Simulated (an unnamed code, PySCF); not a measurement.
# C3H5FS at 12 levels of theory: results, times and hardware

C3H5FS (SMILES C=C(F)SC) has 10 atoms, and is taken here as neutral and with spin multiplicity 1. A run at the CCSD(T)/def2-TZVPP level (236 basis functions) took 67 s in the unnamed code, on 4 threads of an Intel Xeon Platinum 8488C (Sapphire Rapids).

Neighbour distances: C–S 1.74 to 1.80 Å, C–F 1.34 Å, C–C 1.32 Å, C–H 1.08 to 1.09 Å. Single points, computed with the unnamed code. Hardware for each run: 4 threads of an Intel Xeon Platinum 8488C (Sapphire Rapids).

| Method | Basis | Energy (hartree) | Correlation energy (hartree) | HOMO–LUMO gap (eV) | Dipole (D) | Wall time | Notes |
| --- | --- | --- | --- | --- | --- | --- | --- |
| LDA | def2-TZVPP (236 functions) | −612.33376 | – | 4.28 | – | 1.9 s |  |
| revPBE-D4 | def2-TZVPP (236 functions) | −615.32040 | – | 4.40 | – | 2.0 s |  |
| B97M-V | def2-TZVPP (236 functions) | −615.30053 | – | 4.90 | – | 7.0 s |  |
| r²SCAN-D4 | def2-TZVPP (236 functions) | −615.29662 | – | 4.79 | 1.23 | 4.2 s | also forces |
| HSE06-D4 | def2-TZVPP (236 functions) | −615.04375 | – | 5.71 | – | 2.2 s |  |
| PBE0-D4 | def2-TZVPP (236 functions) | −615.06243 | – | 6.49 | – | 3.4 s |  |
| r²SCAN0-D4 | def2-TZVPP (236 functions) | −615.26486 | – | 6.76 | – | 3.0 s |  |
| B2PLYP | def2-TZVPP (236 functions) | −615.14462 | – | – | – | 3.8 s | 9 frozen orbitals |
| MP2 | def2-QZVPP (448 functions) | −614.56252 | −0.99086 | – | – | 16 s | 9 frozen orbitals |
| RPA@PBE | def2-TZVPP (236 functions) | −614.97662 | −1.48480 | – | – | 3.4 s | 9 frozen orbitals |
| CCSD(T) | def2-TZVPP (236 functions) | −614.54987 | −0.99916 | – | – | 67 s | 9 frozen orbitals |

At the same numerical settings on the same kind of machine, B2PLYP/def2-TZVPP took about 2.0 times as long as LDA/def2-TZVPP, RPA@PBE/def2-TZVPP about 1.8 times and CCSD(T)/def2-TZVPP about 36 times. No ratio to LDA/def2-TZVPP is drawn for r²SCAN-D4/def2-TZVPP or MP2/def2-QZVPP, since the runs differ in settings.

Another geometry was used too. Neighbour distances: C–S 1.76 to 1.82 Å, C–F 1.34 Å, C–C 1.32 Å, C–H 1.07 to 1.09 Å. NMR calculation, run with PySCF 2.14.0 (with in-house routines). Settings: pcSseg-1 (117 functions); density fitting; ωB97X. Result: mean C shielding 95.4 ppm, mean H shielding 28.57 ppm, HOMO–LUMO gap 11.31 eV.

Times are wall-clock times, each measured once on a shared host, where other jobs can slow it. The times of the unnamed code are those of a development build of December 2026. Unless noted, its times include a search for a lower state from other starts. The results hold for the settings shown, and need not be converged.
